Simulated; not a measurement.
# Timings for C5H5NO2: r²SCAN, CCSD(T) and more

C5H5NO2 (SMILES Nc1coc(C=O)c1) has 13 atoms, and is taken here as neutral and with spin multiplicity 1. A run at the CCSD(T)/def2-SVP level (137 basis functions) needed 99 s, on 2 threads of an AMD EPYC (Zen 3). Every run below took under five minutes.

Neighbour distances include: C–O 1.22 to 1.37 Å, C–N 1.39 Å, C–C 1.39 to 1.46 Å, N–H 1.02 Å. Single points, computed with an electronic-structure code. Each run used 2 threads of an AMD EPYC (Zen 3).
- MP2 (def2-TZVPP, 318 functions; 8 frozen orbitals): 38 s; energy −397.98762 hartree, correlation energy −1.45700 hartree
- CCSD(T) (def2-SVP, 137 functions; 8 frozen orbitals): 99 s; energy −397.33440 hartree, correlation energy −1.26124 hartree

No cost ratio is given, since the runs differ in settings.

Another geometry was used too. Neighbour distances include: C–O 1.21 to 1.35 Å, C–N 1.38 Å, C–C 1.38 to 1.45 Å, N–H 1.01 Å. Single point, run with an electronic-structure code. Settings: def2-SVP (137 functions); no search from other starts. r²SCAN-D4 took 5.1 s on 2 threads of an AMD EPYC (Zen 3). Result: energy −398.19574 hartree, HOMO–LUMO gap 3.06 eV.

The CCSD(T)/def2-SVP run was launched with `dft run input.yaml --threads 2 --pin off --max-ram 5220MiB --events-out events.jsonl --progress --plain --runs-dir runs`.

Times are wall-clock times, each measured once on a shared host, where other jobs can slow it. The times of the program are those of a development build of December 2026. Unless noted, its times include a search for a lower state from other starts. Results belong to these settings; their convergence is not shown here.
